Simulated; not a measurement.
CF2O3S at 11 levels of theory: results, times and hardware

CF2O3S has 7 atoms, and is taken here with a charge of −1 and with spin multiplicity 2. A run at the CCSD(T)/def2-SVP level (102 basis functions) needed 15 s, on 8 threads of an Arm Neoverse V2. Every run below took under a minute.

Neighbour distances: S–O 1.48 to 1.49 Å, C–S 1.86 Å, C–F 1.34 Å. Single points, run with an electronic-structure code. Settings: def2-SVP (102 functions); unrestricted. Each run used 8 threads of an Arm Neoverse V2.

Method   Energy (hartree)  Correlation energy (hartree)  Wall time  Notes
PBE      −860.49402        –                             0.72 s
SVWN5    −856.59166        –                             0.54 s
r²SCAN   −860.88129        –                             1.8 s
HF       −858.26172        –                             0.48 s
B3LYP    −861.10648        –                             1.0 s
PBE0-D4  −860.51178        –                             1.0 s
ωB97M-V  −860.96325        –                             3.9 s
B2PLYP   −860.58296        –                             1.8 s      11 frozen orbitals
MP2      −859.42792        −1.16621                      0.54 s     11 frozen orbitals
RPA@PBE  −859.88903        −1.71816                      1.4 s      11 frozen orbitals
CCSD(T)  −859.47164        −1.20992                      15 s       11 frozen orbitals

No ratio to PBE is drawn for the higher levels, because of different settings or searches for a lower state. MP2 gives 96 % of the correlation energy of CCSD(T).

The CCSD(T) run was launched with:
    dft run run.yaml --threads 8 --pin off --max-ram 17400MiB --events-out events.jsonl --progress --plain --runs-dir runs

Times are wall-clock times, each measured once on a host shared with other jobs, which makes it rough. The program was a development build of December 2026, and later builds may differ in speed. Unless noted, its times include a search for a lower state from other starts. The results hold for the settings shown, and need not be converged.
